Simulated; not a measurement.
# The cost of calculations on CH4BNSi

CH4BNSi (SMILES [SiH3]C1=NB1) has 8 atoms, and is taken here as neutral and with spin multiplicity 1. A run at the CCSD(T)/def2-TZVPP level (191 basis functions) took 41 s, on 2 threads of an Arm Neoverse V2. Every run below took under a minute.

Neighbour distances include: Si–C 1.87 Å, C–N 1.32 Å, B–N 1.42 Å, B–C 1.45 Å. Single points, run with an electronic-structure code. Settings: def2-TZVPP (191 functions). Each run used 2 threads of an Arm Neoverse V2.

| Method | Energy (hartree) | Correlation energy (hartree) | HOMO–LUMO gap (eV) | Wall time | Notes |
| --- | --- | --- | --- | --- | --- |
| PBE-D4 | −409.29295 | – | – | 2.0 s |  |
| r²SCAN-D4 | −409.50124 | – | – | 4.0 s |  |
| B3LYP-D4 | −409.64025 | – | – | 2.7 s |  |
| PBE0-D4 | −409.33232 | – | 5.66 | 2.7 s |  |
| ωB97M-V | −409.53291 | – | – | 8.5 s |  |
| CCSD(T) | −408.88962 | −0.61591 | – | 41 s | 8 frozen orbitals |

With matching settings and hardware, r²SCAN-D4 took about 2.0 times as long as PBE-D4, ωB97M-V about 4.2 times and CCSD(T) about 20 times.

The CCSD(T) run was launched with `dft run in.yaml --threads 2 --pin off --events-out ev --progress --plain --max-ram 4352MiB`.

Each time is the wall time of a single run on a host shared with other jobs, which makes it rough. The program was a development build of December 2026, and later builds may differ in speed. Unless noted, its times include a search for a lower state from other starts. Results belong to these settings; their convergence is not shown here.
